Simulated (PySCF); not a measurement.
# How long does PBE0 take for PH4SeF?

PH4SeF (SMILES FP.[SeH2]) has 7 atoms, and is taken here as neutral and with spin multiplicity 1. An NMR calculation at the PBE0/pcSseg-2 level (198 basis functions) finished in 22 s in PySCF, on 1 thread of an Arm Neoverse V2.

Neighbour distances: P–F 1.61 Å, Se–H 1.47 Å, P–H 1.42 to 1.43 Å. No bond of normal length joins PH2F and H2Se, which come within 2.63 Å. TDDFT calculation with polarisability, computed with PySCF 2.14.0 (with in-house routines). Settings: def2-TZVPD (176 functions); density fitting. CAM-B3LYP (6 singlets and 2 triplets) took 18 s on 1 thread of an Arm Neoverse V2. Result: lowest singlet excitation 5.29 eV, HOMO–LUMO gap 8.41 eV.

The geometry is the same as above. NMR calculation with field gradients, run with PySCF 2.14.0 (with in-house routines). Settings: pcSseg-2 (198 functions); density fitting. PBE0 took 22 s on 1 thread of an Arm Neoverse V2. Result: mean H shielding 26.85 ppm, HOMO–LUMO gap 6.25 eV.

Times are wall-clock times, each measured once on a shared host, where other jobs can slow it. Results belong to these settings; their convergence is not shown here.
